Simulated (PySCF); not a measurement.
# C5H6N2O2S at 2 levels of theory: results, times and hardware

C5H6N2O2S (SMILES CC(=O)OCc1ncsn1) has 16 atoms, and is taken here as neutral and with spin multiplicity 1. An NMR calculation at the PBE0/pcSseg-1 level (207 basis functions) took 35 s in PySCF, on 1 thread of an Arm Neoverse V1.

Neighbour distances include: N–S 1.65 Å, C–S 1.72 Å, C–O 1.20 to 1.41 Å, C–N 1.30 to 1.36 Å. TDDFT calculation with polarisability, computed with PySCF 2.14.0 (with in-house routines). Settings: def2-SVPD (261 functions); density fitting; continuum solvent, chloroform. CAM-B3LYP (6 singlets) took 96 s on 1 thread of an Arm Neoverse V1. Result: lowest singlet excitation 5.44 eV, HOMO–LUMO gap 8.85 eV.

The geometry is the same as above. NMR calculation, run with PySCF 2.14.0 (with in-house routines). Settings: pcSseg-1 (207 functions); density fitting; continuum solvent, dimethylsulfoxide. PBE0 took 35 s on 1 thread of an Arm Neoverse V1. Result: mean C shielding 58.7 ppm, mean H shielding 26.63 ppm, HOMO–LUMO gap 6.51 eV.

Each time is the wall time of a single run on a shared host, where other jobs can slow it. Results belong to these settings; their convergence is not shown here.
